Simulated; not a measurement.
# What HF and r²SCAN cost for C3H4F2O3

C3H4F2O3 (SMILES FC1(F)OCOCO1) has 12 atoms, and is taken here as neutral and with spin multiplicity 1. A run at the r²SCAN-D4/def2-SVP level (132 basis functions) took 1.6 s, on 4 threads of an Arm Neoverse V1.

Neighbour distances: C–F 1.35 Å, C–O 1.35 to 1.41 Å, C–H 1.09 to 1.10 Å. Single points, run with an electronic-structure code. Each one ran with 4 threads of an Arm Neoverse V1.
- r²SCAN-D4 (def2-SVP, 132 functions; no search from other starts): 1.6 s; energy −541.40637 hartree
- HF (STO-3G, 44 functions): 0.18 s; energy −532.17955 hartree

No ratio is drawn from the two times, since the runs differ in settings.

The r²SCAN-D4/def2-SVP run was launched with `dft run input.yaml --threads 4 --pin off --max-ram 7830MiB --events-out events.jsonl --progress --plain --runs-dir runs`.

Times are wall-clock times, each measured once on a shared host, where other jobs can slow it. The times of the program are those of a development build of December 2026. Unless noted, its times include a search for a lower state from other starts. The results hold for the settings shown, and need not be converged.
